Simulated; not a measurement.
# TiSn at 2 levels of theory: results, times and hardware

The system is a crystal of composition TiSn. A run at the r²SCAN level (8 atoms, 6×6×6 k mesh) took 89 s, on 1 thread of an Intel Xeon at 2.5 GHz (Skylake/Cascade Lake).

Cell: 8 atoms, space group P2_13, edges of 5.447 Å, angles of 90°, 20.20 Å³ per atom. Single points with forces and stress, computed with an electronic-structure code. Settings: no spin polarisation. Each run used 1 thread of an Intel Xeon at 2.5 GHz (Skylake/Cascade Lake).
- PBE (plane waves to 420 eV with PAW; 4×4×4 mesh): 23 s; no gap, pressure 0.1 GPa, largest force 0.013 eV/Å
- r²SCAN (plane waves to 500 eV with PAW; 6×6×6 mesh): 89 s; no gap, pressure −1.7 GPa, largest force 0.050 eV/Å

No ratio is drawn from the two times, since the runs differ in settings.

The r²SCAN run was launched with `dft run input.yaml --threads 1 --pin off --max-ram 2560MiB --backend cpu --events-out ev --progress --plain --runs-dir out`.

Each time is the wall time of a single run on a shared host, where other jobs can slow it. The times of the program are those of a development build of December 2026. The results hold for the settings shown, and need not be converged.
